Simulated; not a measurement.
# The cost of calculations on Cd3Zn13O16

The system is a periodic cell of composition Cd3Zn13O16. A run at the HSE06 level (96 atoms, 1×1×1 shifted k mesh) finished in 95 s, on one NVIDIA H100 GPU and 4 threads of an AMD EPYC 7R13 (Zen 3). Every run below took under five minutes.

Cell: 96 atoms, edges of 9.848, 11.475 and 10.612 Å, angles of 90°, 12.49 Å³ per atom. Single point with forces, populations and analysis of states, computed with an electronic-structure code. Settings: plane waves to 420 eV with PAW; a 1×1×1 shifted k mesh; no spin polarisation; symmetry off. HSE06 took 95 s on one NVIDIA H100 GPU and 4 threads of an AMD EPYC 7R13 (Zen 3). Result: gap 2.90 eV, largest force 0.196 eV/Å.

Starting cell: 96 atoms, space group P1, edges of 9.914, 11.448 and 10.598 Å, angles of 90°, 12.53 Å³ per atom. Relaxation of the atoms and part of the cell, computed with an electronic-structure code. Further output: populations. Settings: plane waves to 420 eV with PAW; a 1×1×1 shifted k mesh; no spin polarisation; symmetry off. PBEsol took 21 s on one NVIDIA H100 GPU and 4 threads of an AMD EPYC 7R13 (Zen 3). Result: relaxed volume 12.49 Å³/atom, gap 1.37 eV.

The HSE06 run was launched with `dft run in.yaml --threads 4 --pin off --max-ram 42750MiB --runs-dir r --events-out ev --progress --plain --backend cuda --devices 0, --max-vram 37GiB`.

Times are wall-clock times, each measured once on a shared host, where other jobs can slow it. Other jobs may have used the GPU too. The times of the program are those of a development build of December 2026. Gaps are read on the k mesh, which can miss the band edges. The results hold for the settings shown, and need not be converged.
